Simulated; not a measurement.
# How long does PBE0 take for In10P10?

In10P10 has 20 atoms, and is taken here as neutral and with spin multiplicity 3, which need not be its ground state. A run at the PBE0-D4/def2-SVP level (440 basis functions) finished in 12 s, on one NVIDIA H100 GPU and 2 threads of an AMD EPYC 7R13 (Zen 3). Every run below took under a minute.

Neighbour distances: In–In 3.07 to 3.47 Å, In–P 2.43 to 3.09 Å, P–P 2.18 to 2.24 Å. Single points, computed with an electronic-structure code. Settings: def2-SVP (440 functions); unrestricted; no search from other starts; density fitting; core potential. Hardware for each run: one NVIDIA H100 GPU and 2 threads of an AMD EPYC 7R13 (Zen 3).

| Method | Energy (hartree) | Wall time | Notes |
| --- | --- | --- | --- |
| PBE-D4 | −5312.94916 | 8.0 s | started from an earlier run |
| PBE0-D4 | −5313.16660 | 12 s |  |

No ratio is drawn from the two times, since the runs differ in settings.

The PBE0-D4 run was launched with `dft run in.yaml --threads 2 --pin off --events-out ev --progress --plain --max-ram 31744MiB --backend cuda --devices 0, --max-vram 18GiB`.

Each time is the wall time of a single run on a host shared with other jobs, which makes it rough. Other jobs may have used the GPU too. The times of the program are those of a development build of December 2026. Results belong to these settings; their convergence is not shown here.
